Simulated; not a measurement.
# How long does r²SCAN take for BaPb?

The system is a crystal of composition BaPb. A relaxation of cell and atoms at the r²SCAN level (4 atoms, 10×10×10 k mesh) finished in 4.3 min, on 1 thread of a virtual AMD Turin (Zen 5).

Starting cell: 4 atoms, space group Cmcm, edges of 6.938, 6.938 and 4.895 Å, angles of 90°, 90° and 134.3°, 42.16 Å³ per atom. Relaxations of cell and atoms, computed with an electronic-structure code. Settings: a 10×10×10 k mesh; no spin polarisation.

| Method | Basis | Relaxed volume (Å³/atom) | Gap (eV) | Wall time | Hardware |
| --- | --- | --- | --- | --- | --- |
| PBE | PAW, 420 eV | 42.44 | none | 7.6 min | 1 thread, Arm Neoverse V1 |
| r²SCAN | PAW, 500 eV | 41.74 | none | 4.3 min | 1 thread, virtual AMD Turin (Zen 5) |

No ratio is drawn from the two times, since the runs differ in hardware and settings.

The r²SCAN run was launched with `dft run input.yaml --threads 1 --pin off --max-ram 3072MiB --backend cpu --events-out ev --progress --plain --runs-dir out`.

Each time is the wall time of a single run on a shared host, where other jobs can slow it. The program was a development build of December 2026, and later builds may differ in speed. Results belong to these settings; their convergence is not shown here.
